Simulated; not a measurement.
# How long does PBE0 take for Ga4O5?

Ga4O5 has 9 atoms, and is taken here as neutral and with spin multiplicity 3, which need not be its ground state. A run at the PBE0-D4/def2-SVP level (198 basis functions) finished in 14 s, on 4 threads of an Arm Neoverse V2. Every run below took under a minute.

Neighbour distances: Ga–Ga 2.63 Å, Ga–O 1.74 to 1.94 Å. Single points, computed with an electronic-structure code. Settings: def2-SVP (198 functions); unrestricted; no search from other starts. Each run used 4 threads of an Arm Neoverse V2.
- PBE-D4 (started from an earlier run): 7.0 s; energy −8072.91566 hartree
- r²SCAN-D4 (started from an earlier run): 21 s; energy −8074.23916 hartree
- PBE0-D4: 14 s; energy −8073.03164 hartree

No ratio to PBE-D4 is drawn for r²SCAN-D4 or PBE0-D4, because of different settings or a start from an earlier run.

The PBE0-D4 run was launched with `dft run in.yaml --threads 4 --pin off --events-out ev --progress --plain --max-ram 4787MiB`.

Each time is the wall time of a single run on a shared host, where other jobs can slow it. The times of the program are those of a development build of December 2026. The results hold for the settings shown, and need not be converged.
